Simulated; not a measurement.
# C6H7NO: results and run times by method

C6H7NO (SMILES C#CC1CCC(=O)N1) has 15 atoms, and is taken here as neutral and with spin multiplicity 1. A run at the CCSD(T)/def2-SVP level (147 basis functions) needed 42 s, on 4 threads of an Arm Neoverse V1. Every run below took under a minute.

Neighbour distances include: C–O 1.21 Å, C–N 1.37 to 1.46 Å, C–C 1.21 to 1.55 Å, N–H 1.02 Å. Single points, computed with an electronic-structure code. Each one ran with 4 threads of an Arm Neoverse V1.

| Method | Basis | Energy (hartree) | Correlation energy (hartree) | Wall time | Notes |
| --- | --- | --- | --- | --- | --- |
| MP2 | def2-TZVPP (346 functions) | −362.06953 | −1.38425 | 11 s | 8 frozen orbitals |
| CCSD(T) | def2-SVP (147 functions) | −361.50124 | −1.22433 | 42 s | 8 frozen orbitals |

No ratio is drawn from the two times, since the runs differ in settings.

Another geometry was used too. Neighbour distances include: C–O 1.21 Å, C–N 1.35 to 1.45 Å, C–C 1.20 to 1.54 Å, N–H 1.01 Å. Single point, run with an electronic-structure code. Settings: def2-SVP (147 functions); no search from other starts. r²SCAN-D4 took 2.5 s on 4 threads of an Arm Neoverse V1. Result: energy −362.29781 hartree.

The CCSD(T)/def2-SVP run was launched with `dft run input.yaml --threads 4 --pin off --max-ram 7830MiB --events-out events.jsonl --progress --plain --runs-dir runs`.

Each time is the wall time of a single run on a host shared with other jobs, which makes it rough. The program was a development build of December 2026, and later builds may differ in speed. Unless noted, its times include a search for a lower state from other starts. Results belong to these settings; their convergence is not shown here.
